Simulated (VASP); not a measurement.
# What PBE and r²SCAN cost for U3Si

The system is a crystal of composition U3Si. A run at the r²SCAN level (4 atoms, 8×8×8 k mesh) needed 5.9 min in VASP, with 4 MPI ranks on an Intel Xeon Platinum 8375C (Ice Lake).

Cell: 4 atoms, space group Pm-3m, edges of 4.265 Å, angles of 90°, 19.39 Å³ per atom. Single points, computed with VASP 6.6.1. Settings: an 8×8×8 k mesh.
- PBE (plane waves to 500 eV with PAW (Si, U); no spin polarisation; also fields on a grid): 66 s with 1 MPI rank on an Intel Xeon Platinum 8375C (Ice Lake); no gap, pressure −0.8 GPa
- r²SCAN (plane waves to 800 eV with PAW (Si, U); spin-polarised; also populations): 5.9 min with 4 MPI ranks on an Intel Xeon Platinum 8375C (Ice Lake); no gap, pressure −2.3 GPa

No ratio is drawn from the two times, since the runs differ in hardware and settings. The time of r²SCAN includes a first step with PBE, which took 1.8 min.

Each step of the r²SCAN run was launched with `mpirun -np 4 vasp_std > vasp.out`.

Each time is the wall time of a single run on a shared host, where other jobs can slow it. Some runs may not have reached the lowest state. The results hold for the settings shown, and need not be converged.
